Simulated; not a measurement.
# Timings for CoGa47O72: r²SCAN and HSE06

The system is a supercell of composition CoGa47O72. A run at the HSE06 level (120 atoms, 1×1×1 shifted k mesh) needed 56 s, on one NVIDIA GB200 GPU and 8 threads of an Arm Neoverse V2.

Cell: 120 atoms, edges of 12.277, 9.142 and 11.621 Å, angles of 90°, 103.7° and 90°, 10.56 Å³ per atom. Single points with forces, populations and analysis of states, computed with an electronic-structure code. Settings: a 1×1×1 shifted k mesh; no spin polarisation; symmetry off. Hardware for each run: one NVIDIA GB200 GPU and 8 threads of an Arm Neoverse V2.

| Method | Basis | Gap (eV) | Largest force (eV/Å) | Wall time |
| --- | --- | --- | --- | --- |
| r²SCAN | PAW, 500 eV | 2.50 | 0.309 | 6.0 s |
| HSE06 | PAW, 420 eV | 4.75 | 0.296 | 56 s |

No cost ratio is given, since the runs differ in settings.

The HSE06 run was launched with `dft run in.yaml --threads 8 --pin off --max-ram 118750MiB --runs-dir r --events-out ev --progress --plain --backend cuda --devices 0, --max-vram 170GiB`.

Each time is the wall time of a single run on a shared host, where other jobs can slow it. Other jobs may have used the GPU too. The program was a development build of December 2026, and later builds may differ in speed. Gaps lie between the cell's highest filled and lowest empty level on the k mesh. Results belong to these settings; their convergence is not shown here.
